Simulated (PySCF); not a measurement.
How long does CCSD(T) take for C4H11S?

C4H11S has 16 atoms, and is taken here with a charge of +1 and with spin multiplicity 1. A run at the CCSD(T)/def2-TZVP level (227 basis functions) took 9.1 min in PySCF, on 2 threads of an AMD EPYC 9R45 (Zen 5). Every run below took under ten minutes.

Neighbour distances: C–S 1.78 to 1.81 Å, C–C 1.51 Å, C–H 1.09 Å. Single points, computed with PySCF 2.14.0. Settings: density fitting.

Method     Basis                       Energy (hartree)  Correlation energy (hartree)  HOMO–LUMO gap (eV)  Wall time  Hardware                                        Notes
PBE-D4     def2-TZVPP (320 functions)  −556.66938        –                             7.08                27 s       2 threads, Intel Xeon 6975P-C (Granite Rapids)
SVWN5      def2-TZVPP (320 functions)  −554.17204        –                             6.98                17 s       2 threads, Intel Xeon 6975P-C (Granite Rapids)
r²SCAN-D4  def2-TZVPP (320 functions)  −556.93612        –                             7.65                53 s       2 threads, Intel Xeon 6975P-C (Granite Rapids)
B3LYP-D4   def2-TZVPP (320 functions)  −557.10653        –                             8.96                20 s       2 threads, Intel Xeon 6975P-C (Granite Rapids)
PBE0-D4    def2-TZVPP (320 functions)  −556.73417        –                             9.44                19 s       2 threads, Intel Xeon 6975P-C (Granite Rapids)
ωB97M-V    def2-TZVPP (320 functions)  −556.93382        –                             13.69               1.8 min    2 threads, Intel Xeon 6975P-C (Granite Rapids)
PBE-QIDH   def2-TZVPP (320 functions)  −556.61902        –                             –                   19 s       2 threads, Intel Xeon 6975P-C (Granite Rapids)  9 frozen orbitals
MP2        def2-TZVPP (320 functions)  −556.12933        −0.88127                      –                   4.8 s      2 threads, Intel Xeon 6975P-C (Granite Rapids)  9 frozen orbitals
CCSD(T)    def2-SVP (129 functions)    −555.73693        −0.81104                      –                   68 s       2 threads, Intel Xeon 6975P-C (Granite Rapids)  9 frozen orbitals
CCSD(T)    def2-TZVP (227 functions)   −556.20017        −0.95626                      –                   9.1 min    2 threads, AMD EPYC 9R45 (Zen 5)                9 frozen orbitals

With matching settings and hardware, ωB97M-V/def2-TZVPP took about 4.1 times as long as PBE-D4/def2-TZVPP, PBE-QIDH/def2-TZVPP about 0.69 times and MP2/def2-TZVPP about 0.18 times. A ratio under one can come from fewer iterations or a quieter host. No ratio to PBE-D4/def2-TZVPP is drawn for CCSD(T)/def2-SVP or CCSD(T)/def2-TZVP, since the runs differ in hardware or settings.

The CCSD(T)/def2-TZVP run was launched with:
    python input.py

Times are wall-clock times, each measured once on a host shared with other jobs, which makes it rough. The results hold for the settings shown, and need not be converged.
